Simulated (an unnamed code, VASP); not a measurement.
# The cost of calculations on Si3As2

The system is a crystal of composition Si3As2. A run at the r²SCAN level (10 atoms, 12×12×2 k mesh) took 79 s in the unnamed code, on 1 thread of an Intel Xeon Platinum 8259CL (Cascade Lake).

Cell: 10 atoms, space group P-3m1, edges of 3.742, 3.742 and 20.403 Å, angles of 90°, 90° and 120°, 24.74 Å³ per atom. Single points with forces and stress, computed with the unnamed code. Settings: no spin polarisation. Each run used 1 thread of an Intel Xeon Platinum 8259CL (Cascade Lake).
- PBE (plane waves to 420 eV with PAW; 6×6×1 mesh): 7.7 s; gap 1.02 eV, pressure 0.1 GPa, largest force 0.021 eV/Å
- r²SCAN (plane waves to 500 eV with PAW; 12×12×2 mesh): 79 s; gap 1.12 eV, pressure −1.7 GPa, largest force 0.271 eV/Å

No ratio is drawn from the two times, since the runs differ in settings.

Starting cell: 5 atoms, space group P-3m1, edges of 3.971, 3.971 and 6.178 Å, angles of 90°, 90° and 120°, 16.87 Å³ per atom. Relaxation of cell and atoms, computed with VASP 6.6.1. Settings: plane waves to 600 eV with PAW (As, Si); a 6×6×4 k mesh; no spin polarisation; r²SCAN. Result: relaxed volume 18.60 Å³/atom, no gap.

The r²SCAN (unnamed code) run was launched with `dft run input.yaml --threads 1 --pin off --max-ram 2560MiB --backend cpu --events-out ev --progress --plain --runs-dir out`.

Each time is the wall time of a single run on a host shared with other jobs, which makes it rough. The unnamed code was a development build of December 2026, and later builds may differ in speed. Gaps are read on the k mesh, which can miss the band edges. The results hold for the settings shown, and need not be converged.
